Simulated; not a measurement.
# How long does r²SCAN take for La2Os3?

The system is a crystal of composition La2Os3. A run at the r²SCAN level (10 atoms, 6×6×4 k mesh) took 3.0 min, on 1 thread of an Arm Neoverse N1. Every run below took under five minutes.

Cell: 10 atoms, space group Cmce, edges of 5.871, 5.871 and 7.521 Å, angles of 90°, 90° and 118.9°, 22.70 Å³ per atom. Single points with forces and stress, computed with an electronic-structure code. Settings: no spin polarisation. Each one ran with 1 thread of an Arm Neoverse N1.

| Method | Basis | k mesh | Gap (eV) | Pressure (GPa) | Largest force (eV/Å) | Wall time |
| --- | --- | --- | --- | --- | --- | --- |
| PBE | PAW, 420 eV | 4×4×4 | none | 0.0 | 0.028 | 41 s |
| r²SCAN | PAW, 500 eV | 6×6×4 | none | −1.6 | 0.197 | 3.0 min |

No ratio is drawn from the two times, since the runs differ in settings.

The r²SCAN run was launched with `dft run input.yaml --threads 1 --pin off --max-ram 2560MiB --backend cpu --events-out ev --progress --plain --runs-dir out`.

Times are wall-clock times, each measured once on a host shared with other jobs, which makes it rough. The program was a development build of December 2026, and later builds may differ in speed. Results belong to these settings; their convergence is not shown here.
